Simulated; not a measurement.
What HF and r²SCAN cost for Al2NH2F2

Al2NH2F2 has 7 atoms, and is taken here as neutral and with spin multiplicity 2. A run at the r²SCAN-D4/def2-SVP level (88 basis functions) took 3.3 s, on 2 threads of an Intel Xeon Platinum 8259CL (Cascade Lake).

Neighbour distances include: Al–Al 2.61 Å, Al–F 1.66 Å, Al–N 1.78 to 1.86 Å, Al–H 1.58 Å. Single points, run with an electronic-structure code. Settings: unrestricted. Hardware for each run: 2 threads of an Intel Xeon Platinum 8259CL (Cascade Lake).

Method     Basis                    Energy (hartree)  Wall time  Notes
r²SCAN-D4  def2-SVP (88 functions)  −740.13222        3.3 s      no search from other starts
HF         STO-3G (35 functions)    −729.01816        0.65 s

No cost ratio is given, since the runs differ in settings.

The r²SCAN-D4/def2-SVP run was launched with:
    dft run input.yaml --threads 2 --pin off --max-ram 4350MiB --events-out events.jsonl --progress --plain --runs-dir runs

Each time is the wall time of a single run on a shared host, where other jobs can slow it. The times of the program are those of a development build of December 2026. Unless noted, its times include a search for a lower state from other starts. The results hold for the settings shown, and need not be converged.
